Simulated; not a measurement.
NbHOF4 at 4 levels of theory: results, times and hardware

NbHOF4 (SMILES [OH][Nb]([F])([F])([F])[F]) has 7 atoms, and is taken here as neutral and with spin multiplicity 3, which need not be its ground state. A run at the CCSD(T)/def2-SVP level (106 basis functions) finished in 2.7 min, on 2 threads of an Arm Neoverse V1. Every run below took under five minutes.

Neighbour distances: Nb–F 1.86 to 2.22 Å, Nb–O 1.87 Å, O–H 0.96 Å. Single points, computed with an electronic-structure code. Settings: unrestricted; core potential. Hardware for each run: 2 threads of an Arm Neoverse V1.

Method   Basis                       Energy (hartree)  Correlation energy (hartree)  Wall time  Notes
MP2      def2-TZVPP (225 functions)  −531.56392        −1.62084                      36 s       5 frozen orbitals
CCSD(T)  def2-SVP (106 functions)    −530.54824        −1.22787                      2.7 min    5 frozen orbitals

No cost ratio is given, since the runs differ in settings.

Another geometry was used too. Neighbour distances: Nb–F 1.85 to 1.88 Å, Nb–O 1.84 Å, O–H 0.96 Å. Single point, computed with an electronic-structure code. Settings: def2-TZVPD (249 functions); unrestricted; core potential. PBE0 took 68 s on 2 threads of an Arm Neoverse V1. Result: energy −532.01441 hartree.

Another geometry was used too. Neighbour distances: Nb–F 1.79 to 2.21 Å, Nb–O 1.75 Å, O–H 0.96 Å. Single point, run with an electronic-structure code. Settings: def2-SVP (106 functions); unrestricted; no search from other starts; core potential. r²SCAN-D4 took 4.5 s on 2 threads of an Arm Neoverse V1. Result: energy −531.73890 hartree.

The CCSD(T)/def2-SVP run was launched with:
    dft run input.yaml --threads 2 --pin off --max-ram 5220MiB --events-out events.jsonl --progress --plain --runs-dir runs

Each time is the wall time of a single run on a host shared with other jobs, which makes it rough. The times of the program are those of a development build of December 2026. Unless noted, its times include a search for a lower state from other starts. The results hold for the settings shown, and need not be converged.
